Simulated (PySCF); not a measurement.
# C13H6F3NO at 3 levels of theory: results, times and hardware

C13H6F3NO (SMILES N#Cc1ccc(-c2c(F)cc(O)cc2F)cc1F) has 24 atoms, and is taken here as neutral and with spin multiplicity 1. An NMR calculation at the B3LYP/pcSseg-1 level (336 basis functions) took 5.9 min in PySCF, on 1 thread of an AMD EPYC 9R14 (Zen 4).

Neighbour distances include: C–F 1.34 Å, C–O 1.35 Å, C–N 1.15 Å, C–C 1.38 to 1.47 Å. NMR calculations, run with PySCF 2.14.0 (with in-house routines). Settings: pcSseg-1 (336 functions); density fitting. Each run used 1 thread of an AMD EPYC 9R14 (Zen 4).

| Method | Mean C shielding (ppm) | Mean H shielding (ppm) | HOMO–LUMO gap (eV) | Wall time | Notes |
| --- | --- | --- | --- | --- | --- |
| PBE | 48.7 | 24.97 | 3.39 | 9.4 min |  |
| B3LYP | 45.0 | 25.08 | 4.80 | 5.9 min |  |
| PBE0 | 50.9 | 24.85 | 5.16 | 5.5 min | also fields on a grid |

No ratio to PBE is drawn for B3LYP or PBE0, because of different settings or possibly different loads on the hosts. A busy host probably lengthened the runs of PBE, B3LYP and PBE0.

Times are wall-clock times, each measured once on a host shared with other jobs, which makes it rough. The results hold for the settings shown, and need not be converged.
